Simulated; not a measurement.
# C2H7NSi2 at 11 levels of theory: results, times and hardware

C2H7NSi2 (SMILES NC1=C[SiH2][SiH2]1) has 12 atoms, and is taken here as neutral and with spin multiplicity 1. A run at the CCSD(T)/def2-TZVPP level (275 basis functions) needed 2.7 min, on 4 threads of an Arm Neoverse V1. Every run below took under five minutes.

Neighbour distances include: Si–Si 2.32 Å, Si–C 1.85 to 1.89 Å, C–N 1.36 Å, C–C 1.37 Å. Single points, run with an electronic-structure code. Each run used 4 threads of an Arm Neoverse V1.

| Method | Basis | Energy (hartree) | Correlation energy (hartree) | HOMO–LUMO gap (eV) | Dipole (D) | Wall time | Notes |
| --- | --- | --- | --- | --- | --- | --- | --- |
| LDA | def2-TZVPP (275 functions) | −710.68692 | – | 4.37 | – | 1.5 s |  |
| revPBE-D4 | def2-TZVPP (275 functions) | −714.07377 | – | 4.45 | – | 2.4 s |  |
| B97M-V | def2-TZVPP (275 functions) | −714.04696 | – | 4.85 | – | 10 s |  |
| r²SCAN-D4 | def2-TZVPP (275 functions) | −714.07056 | – | 4.82 | 2.68 | 6.0 s | also forces |
| HSE06-D4 | def2-TZVPP (275 functions) | −713.78517 | – | 5.59 | – | 3.8 s |  |
| PBE0-D4 | def2-TZVPP (275 functions) | −713.80655 | – | 6.35 | – | 3.6 s |  |
| r²SCANh-D4 | def2-TZVPP (275 functions) | −714.06094 | – | 5.57 | – | 6.5 s |  |
| PBE-QIDH | def2-TZVPP (275 functions) | −713.60269 | – | – | – | 7.0 s | 13 frozen orbitals |
| MP2 | def2-QZVPP (521 functions) | −713.01049 | −0.82342 | – | – | 28 s | 13 frozen orbitals |
| RPA@PBE | def2-TZVPP (275 functions) | −713.41931 | −1.32086 | – | – | 6.5 s | 13 frozen orbitals |
| CCSD(T) | def2-TZVPP (275 functions) | −713.02028 | −0.85696 | – | – | 2.7 min | 13 frozen orbitals |

With matching settings and hardware, PBE-QIDH/def2-TZVPP took about 4.7 times as long as LDA/def2-TZVPP, RPA@PBE/def2-TZVPP about 4.3 times and CCSD(T)/def2-TZVPP about 110 times. No ratio to LDA/def2-TZVPP is drawn for r²SCAN-D4/def2-TZVPP or MP2/def2-QZVPP, since the runs differ in settings.

The CCSD(T)/def2-TZVPP run was launched with `dft run in.yaml --threads 4 --pin off --events-out ev --progress --plain --max-ram 10444MiB`.

Each time is the wall time of a single run on a shared host, where other jobs can slow it. The times of the program are those of a development build of December 2026. Unless noted, its times include a search for a lower state from other starts. The results hold for the settings shown, and need not be converged.
